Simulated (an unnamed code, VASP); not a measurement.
# How long does HSE06 take for Al12Si8C8N12?

The system is an interface cell of composition Al12Si8C8N12. A run at the HSE06 level (40 atoms, 3×4×1 k mesh) took 30 s in the unnamed code, on one NVIDIA H100 GPU and 4 threads of an AMD EPYC 7R13 (Zen 3).

Cell: 40 atoms, edges of 5.048, 3.076 and 26.848 Å, angles of 90°. Single points with forces, populations and analysis of states, run with the unnamed code. Settings: a 3×4×1 k mesh; no spin polarisation. Hardware for each run: one NVIDIA H100 GPU and 4 threads of an AMD EPYC 7R13 (Zen 3).
- r²SCAN (plane waves to 500 eV with PAW): 6.5 s; gap 3.15 eV, largest force 0.051 eV/Å
- HSE06 (plane waves to 420 eV with PAW): 30 s; gap 3.70 eV, largest force 0.051 eV/Å

No ratio is drawn from the two times, since the runs differ in settings.

The cell is the same as above. Single points with forces, stress and fields on a grid, computed with VASP 6.6.1. Settings: no spin polarisation. Each run used 1 MPI rank on an AMD EPYC (Zen 5).
- PBEsol (plane waves to 520 eV with PAW (Al, C, N, Si); 4×6×1 mesh): gap 2.43 eV, largest force 0.012 eV/Å
- r²SCAN (plane waves to 580 eV with PAW (Al, C, N, Si); 3×4×1 mesh): gap 3.16 eV, largest force 0.051 eV/Å

The HSE06 run was launched with `dft run in.yaml --threads 4 --pin off --max-ram 42750MiB --runs-dir r --events-out ev --progress --plain --backend cuda --devices 0, --max-vram 37GiB`.

Times are wall-clock times, each measured once on a host shared with other jobs, which makes it rough. Other jobs may have used the GPU too. The unnamed code was a development build of December 2026, and later builds may differ in speed. Gaps lie between the cell's highest filled and lowest empty level on the k mesh. Results belong to these settings; their convergence is not shown here.
